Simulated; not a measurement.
# C4H9NSe at 3 levels of theory: results, times and hardware

C4H9NSe (SMILES NC1CC[Se]C1) has 15 atoms, and is taken here as neutral and with spin multiplicity 1. A run at the CCSD(T)/def2-SVP level (147 basis functions) finished in 38 s, on 4 threads of an Arm Neoverse V1. Every run below took under a minute.

Neighbour distances include: C–Se 1.98 to 1.99 Å, C–N 1.46 Å, C–C 1.53 to 1.54 Å, N–H 1.02 Å. Single points, computed with an electronic-structure code. Hardware for each run: 4 threads of an Arm Neoverse V1.

| Method | Basis | Energy (hartree) | Correlation energy (hartree) | Wall time | Notes |
| --- | --- | --- | --- | --- | --- |
| MP2 | def2-TZVPP (329 functions) | −2612.25507 | −1.17878 | 10 s | 14 frozen orbitals |
| CCSD(T) | def2-SVP (147 functions) | −2611.60273 | −1.06065 | 38 s | 14 frozen orbitals |

No ratio is drawn from the two times, since the runs differ in settings.

Another geometry was used too. Neighbour distances include: C–Se 1.97 to 1.98 Å, C–N 1.45 Å, C–C 1.52 to 1.53 Å, N–H 1.01 Å. Single point, run with an electronic-structure code. Settings: def2-SVP (147 functions); no search from other starts. r²SCAN-D4 took 2.2 s on 4 threads of an Arm Neoverse V1. Result: energy −2613.56342 hartree.

The CCSD(T)/def2-SVP run was launched with `dft run input.yaml --threads 4 --pin off --max-ram 7830MiB --events-out events.jsonl --progress --plain --runs-dir runs`.

Each time is the wall time of a single run on a shared host, where other jobs can slow it. The times of the program are those of a development build of December 2026. Unless noted, its times include a search for a lower state from other starts. The results hold for the settings shown, and need not be converged.
